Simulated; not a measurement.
# How long does r²SCAN take for CH4AlBF2Mg?

CH4AlBF2Mg has 10 atoms, and is taken here as neutral and with spin multiplicity 1. A run at the r²SCAN-D4/def2-SVP level (112 basis functions) needed 2.5 s, on 2 threads of an Arm Neoverse V1. Every run below took under ten seconds.

Neighbour distances include: Mg–Al 2.73 Å, Al–F 1.66 to 1.74 Å, Mg–F 2.13 Å, Al–C 1.93 Å. Single points, computed with an electronic-structure code. Hardware for each run: 2 threads of an Arm Neoverse V1.
- r²SCAN-D4 (def2-SVP, 112 functions; no search from other starts): 2.5 s; energy −707.17330 hartree
- HF (STO-3G, 42 functions): 0.20 s; energy −696.41432 hartree

No ratio is drawn from the two times, since the runs differ in settings.

The r²SCAN-D4/def2-SVP run was launched with `dft run input.yaml --threads 2 --pin off --max-ram 4350MiB --events-out events.jsonl --progress --plain --runs-dir runs`.

Each time is the wall time of a single run on a host shared with other jobs, which makes it rough. The times of the program are those of a development build of December 2026. Unless noted, its times include a search for a lower state from other starts. The results hold for the settings shown, and need not be converged.
